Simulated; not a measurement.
The cost of calculations on Al32BO48

The system is a supercell of composition Al32BO48 with a charge of +1 per cell. A run at the HSE06 level (81 atoms, 1×1×1 k mesh) took 12 s, on one NVIDIA H100 GPU and 4 threads of an AMD EPYC 7R13 (Zen 3), building on an earlier run. Every run below took under a minute.

Cell: 81 atoms, edges of 10.361 Å, angles of 55.3°, 8.65 Å³ per atom. Single points with forces, computed with an electronic-structure code. Settings: no spin polarisation. Hardware for each run: one NVIDIA H100 GPU and 4 threads of an AMD EPYC 7R13 (Zen 3).

Method  Basis                         k mesh         Gap (eV)  Largest force (eV/Å)  Wall time  Notes
PBE     PAW (an earlier set), 420 eV  2×2×2 shifted  2.79      0.135                 6.0 s      started from an earlier run; also populations and analysis of states
r²SCAN  PAW (an earlier set), 500 eV  1×1×1          3.33      0.262                 3.8 s
HSE06   PAW (an earlier set), 420 eV  1×1×1          4.13      0.366                 12 s       started from an earlier run; also populations and analysis of states

No ratio to PBE is drawn for r²SCAN or HSE06, since the runs differ in settings.

Each time is the wall time of a single run on a shared host, where other jobs can slow it. Other jobs may have used the GPU too. The program was a development build of December 2026, and later builds may differ in speed. Gaps lie between the cell's highest filled and lowest empty level on the k mesh. The 1×1×1 mesh is coarse, and a denser one would cost more. The results hold for the settings shown, and need not be converged.
